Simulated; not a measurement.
# How long does r²SCAN take for CHAlCaFO?

CHAlCaFO (SMILES O=[C]1[CaH-][Al]1[F]) has 6 atoms, and is taken here with a charge of −1 and with spin multiplicity 1. A run at the r²SCAN-D4/def2-SVPD level (125 basis functions) needed 4.5 s, on 2 threads of an Arm Neoverse V1. Every run below took under ten seconds.

Neighbour distances include: Ca–Al 2.79 Å, Ca–C 2.52 Å, Al–F 1.75 Å, Al–C 2.07 Å. Single points, run with an electronic-structure code. Each run used 2 threads of an Arm Neoverse V1.

| Method | Basis | Energy (hartree) | Wall time | Notes |
| --- | --- | --- | --- | --- |
| r²SCAN-D4 | def2-SVPD (125 functions) | −1133.32447 | 4.5 s | no search from other starts |
| HF | STO-3G (38 functions) | −1118.53382 | 0.32 s |  |

No cost ratio is given, since the runs differ in settings.

The r²SCAN-D4/def2-SVPD run was launched with `dft run input.yaml --threads 2 --pin off --max-ram 4350MiB --events-out events.jsonl --progress --plain --runs-dir runs`.

Times are wall-clock times, each measured once on a shared host, where other jobs can slow it. The program was a development build of December 2026, and later builds may differ in speed. Unless noted, its times include a search for a lower state from other starts. Results belong to these settings; their convergence is not shown here.
